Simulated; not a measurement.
# Timings for MgGaNH5O: r²SCAN, CCSD(T) and more

MgGaNH5O (SMILES [NH3+][GaH2-][O][Mg]) has 9 atoms, and is taken here as neutral and with spin multiplicity 2. A run at the CCSD(T)/def2-SVP level (103 basis functions) finished in 58 s, on 2 threads of an Arm Neoverse V1. Every run below took under a minute.

Neighbour distances include: Ga–O 1.82 Å, Ga–N 2.17 Å, Mg–O 1.81 Å, Ga–H 1.59 Å. Single points, run with an electronic-structure code. Settings: unrestricted. Each one ran with 2 threads of an Arm Neoverse V1.
- MP2 (def2-TZVPP, 212 functions; 12 frozen orbitals): 12 s; energy −2256.10316 hartree, correlation energy −0.89853 hartree
- CCSD(T) (def2-SVP, 103 functions; 12 frozen orbitals): 58 s; energy −2255.38109 hartree, correlation energy −0.65491 hartree

No cost ratio is given, since the runs differ in settings.

Another geometry was used too. Neighbour distances include: Ga–O 1.74 Å, Ga–N 2.21 Å, Mg–O 1.76 Å, Ga–H 1.56 Å. Single point, run with an electronic-structure code. Settings: def2-SVP (103 functions); unrestricted; no search from other starts. r²SCAN-D4 took 4.2 s on 2 threads of an Arm Neoverse V1. Result: energy −2257.44682 hartree.

The CCSD(T)/def2-SVP run was launched with `dft run input.yaml --threads 2 --pin off --max-ram 4350MiB --events-out events.jsonl --progress --plain --runs-dir runs`.

Times are wall-clock times, each measured once on a host shared with other jobs, which makes it rough. The program was a development build of December 2026, and later builds may differ in speed. Unless noted, its times include a search for a lower state from other starts. The results hold for the settings shown, and need not be converged.
